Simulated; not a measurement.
The cost of calculations on Ga2Al46O72

The system is a supercell of composition Ga2Al46O72. A run at the r²SCAN level (120 atoms, 1×1×1 shifted k mesh) finished in 9.7 s, on one NVIDIA H100 GPU and 4 threads of an AMD EPYC 7R13 (Zen 3). Every run below took under ten seconds.

Cell: 120 atoms, edges of 9.548, 9.548 and 13.014 Å, angles of 90°, 90° and 120°, 8.56 Å³ per atom. Single point with forces, populations and analysis of states, run with an electronic-structure code. Settings: plane waves to 500 eV with PAW; a 1×1×1 shifted k mesh; no spin polarisation; symmetry off. r²SCAN took 9.7 s on one NVIDIA H100 GPU and 4 threads of an AMD EPYC 7R13 (Zen 3). Result: gap 7.56 eV, largest force 0.061 eV/Å.

Starting cell: 120 atoms, edges of 9.548, 9.548 and 13.014 Å, angles of 90°, 90° and 120°, 8.56 Å³ per atom. Its atoms' positions may differ from those above. Relaxation of the atoms, computed with an electronic-structure code. Further output: populations. Settings: plane waves to 420 eV with PAW; a 1×1×1 shifted k mesh; no spin polarisation; symmetry off. PBEsol took 8.9 s on one NVIDIA H100 GPU and 4 threads of an AMD EPYC 7R13 (Zen 3). Result: gap 6.70 eV.

The r²SCAN run was launched with:
    dft run in.yaml --threads 4 --pin off --max-ram 61750MiB --runs-dir r --events-out ev --progress --plain --backend cuda --devices 0, --max-vram 37GiB

Times are wall-clock times, each measured once on a shared host, where other jobs can slow it. Other jobs may have used the GPU too. The times of the program are those of a development build of December 2026. Gaps lie between the cell's highest filled and lowest empty level on the k mesh. The 1×1×1 mesh is coarse, and a denser one would cost more. The results hold for the settings shown, and need not be converged.
